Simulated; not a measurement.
# The cost of calculations on GaGeSiH7

GaGeSiH7 (SMILES [SiH3][GaH][GeH3]) has 10 atoms, and is taken here as neutral and with spin multiplicity 3, which need not be its ground state. A run at the PBE0/def2-TZVPD level (214 basis functions) needed 20 s, on 2 threads of an Arm Neoverse V1. Every run below took under a minute.

Neighbour distances include: Ga–Ge 2.48 Å, Ga–Si 2.44 Å, Ge–H 1.55 Å, Ga–H 1.59 Å. Single point, computed with an electronic-structure code. Settings: def2-TZVPD (214 functions); unrestricted. PBE0 took 20 s on 2 threads of an Arm Neoverse V1. Result: energy −4294.79354 hartree.

Another geometry was used too. Neighbour distances include: Ga–Ge 2.44 Å, Ga–Si 2.41 Å, Ge–H 1.54 Å, Ga–H 1.57 Å. Single point, run with an electronic-structure code. Settings: def2-SVP (117 functions); unrestricted; no search from other starts. r²SCAN-D4 took 5.7 s on 2 threads of an Arm Neoverse V1. Result: energy −4294.78968 hartree.

The PBE0/def2-TZVPD run was launched with `dft run input.yaml --threads 2 --pin off --max-ram 4350MiB --events-out events.jsonl --progress --plain --runs-dir runs`.

Each time is the wall time of a single run on a shared host, where other jobs can slow it. The program was a development build of December 2026, and later builds may differ in speed. Unless noted, its times include a search for a lower state from other starts. Results belong to these settings; their convergence is not shown here.
